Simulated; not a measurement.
# Timings for Ba7HfZr8O24: PBEsol and HSE06

The system is a supercell of composition Ba7HfZr8O24 with a charge of +2 per cell. A run at the HSE06 level (40 atoms, 1×1×1 shifted k mesh) took 2.1 min, on 7 threads of an Arm Neoverse V2. Every run below took under five minutes.

Cell: 40 atoms, edges of 8.362 Å, angles of 90°, 14.62 Å³ per atom. Single point with forces, populations and analysis of states, computed with an electronic-structure code. Settings: plane waves to 420 eV with PAW; a 1×1×1 shifted k mesh; no spin polarisation; symmetry off. HSE06 took 2.1 min on 7 threads of an Arm Neoverse V2. Result: gap 5.42 eV, largest force 0.124 eV/Å.

Starting cell: 40 atoms, edges of 8.362 Å, angles of 90°, 14.62 Å³ per atom. Its atoms' positions may differ from those above. Relaxation of the atoms, computed with an electronic-structure code. Further output: populations. Settings: plane waves to 420 eV with PAW; a 1×1×1 shifted k mesh; no spin polarisation; symmetry off. PBEsol took 48 s on 7 threads of an Arm Neoverse V2. Result: gap 3.83 eV.

The HSE06 run was launched with `dft run in.yaml --threads 7 --pin off --max-ram 13300MiB --runs-dir r --events-out ev --progress --plain`.

Each time is the wall time of a single run on a shared host, where other jobs can slow it. The program was a development build of December 2026, and later builds may differ in speed. Gaps lie between the cell's highest filled and lowest empty level on the k mesh. The 1×1×1 mesh is coarse, and a denser one would cost more. The results hold for the settings shown, and need not be converged.
